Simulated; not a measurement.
# C2H6FNO at 8 levels of theory: results, times and hardware

C2H6FNO (SMILES NCOCF) has 11 atoms, and is taken here as neutral and with spin multiplicity 1. A run at the CCSD(T)/def2-TZVPP level (239 basis functions) took 70 s, on 4 threads of an Intel Xeon at 2.6 GHz. Every run below took under five minutes.

Neighbour distances include: C–F 1.39 Å, C–O 1.36 to 1.44 Å, C–N 1.41 Å, N–H 1.01 Å. Single points, run with an electronic-structure code. Each one ran with 4 threads of an Intel Xeon at 2.6 GHz.

| Method | Basis | Energy (hartree) | Correlation energy (hartree) | HOMO–LUMO gap (eV) | Dipole (D) | Wall time | Notes |
| --- | --- | --- | --- | --- | --- | --- | --- |
| PBE-D4 | def2-TZVPP (239 functions) | −309.42339 | – | 6.59 | 1.55 | 1.6 s | also forces |
| r²SCAN-D4 | def2-TZVPP (239 functions) | −309.60705 | – | 7.73 | 1.59 | 2.5 s | also forces |
| B3LYP-D4 | def2-TZVPP (239 functions) | −309.77869 | – | 8.32 | 1.61 | 2.7 s | also forces |
| PBE0-D4 | def2-TZVPP (239 functions) | −309.43461 | – | 8.95 | – | 1.7 s |  |
| ωB97X-V | def2-TZVPP (239 functions) | −309.66525 | – | 13.34 | – | 4.4 s |  |
| B2PLYP | def2-TZVPP (239 functions) | −309.54507 | – | – | – | 3.3 s | 5 frozen orbitals |
| MP2 | def2-QZVPP (465 functions) | −309.23696 | −1.12263 | – | – | 14 s | 5 frozen orbitals |
| CCSD(T) | def2-TZVPP (239 functions) | −309.20875 | −1.10870 | – | – | 70 s | 5 frozen orbitals |

On like hardware and at like settings, r²SCAN-D4/def2-TZVPP took about 1.5 times as long as PBE-D4/def2-TZVPP, and B3LYP-D4/def2-TZVPP about 1.6 times. No ratio to PBE-D4/def2-TZVPP is drawn for the other higher levels, since the runs differ in settings.

The CCSD(T)/def2-TZVPP run was launched with `dft run in.yaml --threads 4 --pin off --events-out ev --progress --plain --max-ram 10444MiB`.

Times are wall-clock times, each measured once on a host shared with other jobs, which makes it rough. The times of the program are those of a development build of December 2026. Unless noted, its times include a search for a lower state from other starts. The results hold for the settings shown, and need not be converged.
